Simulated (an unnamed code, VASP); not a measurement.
# What PBEsol and r²SCAN cost for GaAs3N4

The system is a crystal of composition GaAs3N4. A run at the r²SCAN+rVV10 level (8 atoms, 6×6×6 k mesh) needed 5.4 min in VASP, with 1 MPI rank on an Intel Xeon.

Cell: 8 atoms, space group P-43m, edges of 4.836 Å, angles of 90°, 14.14 Å³ per atom. Single points with forces and stress, computed with VASP 6.6.1. Settings: no spin polarisation.

| Method | Basis | k mesh | Gap (eV) | Pressure (GPa) | Largest force (eV/Å) | Wall time | Hardware | Notes |
| --- | --- | --- | --- | --- | --- | --- | --- | --- |
| PBEsol | PAW (As, Ga_d, N), 520 eV | 4×4×4 | none | 0.2 | 0.023 | 64 s | 1 MPI rank, AMD EPYC 7R13 (Zen 3) | also fields on a grid |
| r²SCAN+rVV10 | PAW (As, Ga_d, N), 660 eV | 6×6×6 | none | 0.3 | 0.035 | 5.4 min | 1 MPI rank, Intel Xeon |  |

No ratio is drawn from the two times, since the runs differ in hardware and settings. The time of r²SCAN+rVV10 includes a first step with PBE, which took 55 s.

Starting cell: 8 atoms, space group P-43m, edges of 5.314 Å, angles of 90°, 18.75 Å³ per atom. Relaxation of cell and atoms, run with the unnamed code. Further output: fields on a grid. Settings: plane waves to 500 eV with PAW; a 4×4×4 k mesh; no spin polarisation; r²SCAN+rVV10. Result: relaxed volume 18.82 Å³/atom, no gap.

Each step of the r²SCAN+rVV10 (VASP) run was launched with `mpirun -np 1 vasp_std > vasp.out`.

Times are wall-clock times, each measured once on a shared host, where other jobs can slow it. The results hold for the settings shown, and need not be converged.
